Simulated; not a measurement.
C2H8FGaSi: results and run times by method

C2H8FGaSi has 13 atoms, and is taken here as neutral and with spin multiplicity 1. A run at the r²SCAN-D4/def2-SVP level (132 basis functions) needed 5.7 s, on 2 threads of an AMD EPYC (Zen 3). Every run below took under ten seconds.

Neighbour distances include: Ga–F 2.22 Å, Ga–C 2.02 to 2.03 Å, Si–C 1.90 Å, C–F 1.50 Å. Single points, run with an electronic-structure code. Each one ran with 2 threads of an AMD EPYC (Zen 3).

Method     Basis                     Energy (hartree)  HOMO–LUMO gap (eV)  Wall time  Notes
r²SCAN-D4  def2-SVP (132 functions)  −2394.56944       5.14                5.7 s      no search from other starts
HF         STO-3G (50 functions)     −2363.96326       –                   1.1 s

No cost ratio is given, since the runs differ in settings.

The r²SCAN-D4/def2-SVP run was launched with:
    dft run input.yaml --threads 2 --pin off --max-ram 5220MiB --events-out events.jsonl --progress --plain --runs-dir runs

Times are wall-clock times, each measured once on a shared host, where other jobs can slow it. The program was a development build of December 2026, and later builds may differ in speed. Unless noted, its times include a search for a lower state from other starts. The results hold for the settings shown, and need not be converged.
